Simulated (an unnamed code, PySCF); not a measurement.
Timings for C2H10Ge2O: PBE0

C2H10Ge2O (SMILES [CH3][Ge]([CH3])([OH])[GeH3]) has 15 atoms, and is taken here as neutral and with spin multiplicity 1. An NMR calculation at the PBE0/pcSseg-1 level (183 basis functions) took 36 s in PySCF, on 1 thread of an Arm Neoverse V2.

Neighbour distances include: Ge–Ge 2.44 Å, Ge–O 1.80 Å, Ge–C 1.94 to 1.95 Å, Ge–H 1.54 Å. NMR calculation with field gradients and fields on a grid, computed with PySCF 2.14.0 (with in-house routines). Settings: pcSseg-1 (183 functions); density fitting. PBE0 took 36 s on 1 thread of an Arm Neoverse V2. Result: mean C shielding 179.5 ppm, mean H shielding 29.93 ppm, HOMO–LUMO gap 7.71 eV.

Neighbour distances at the start include: Ge–Ge 2.40 Å, Ge–O 1.77 Å, Ge–C 1.96 Å, Ge–H 1.55 Å. Geometry optimisation, computed with the unnamed code. Settings: def2-SVP (156 functions), HF. Result: energy −4306.54881 hartree, dipole 1.38 D.

Each time is the wall time of a single run on a host shared with other jobs, which makes it rough. Results belong to these settings; their convergence is not shown here.
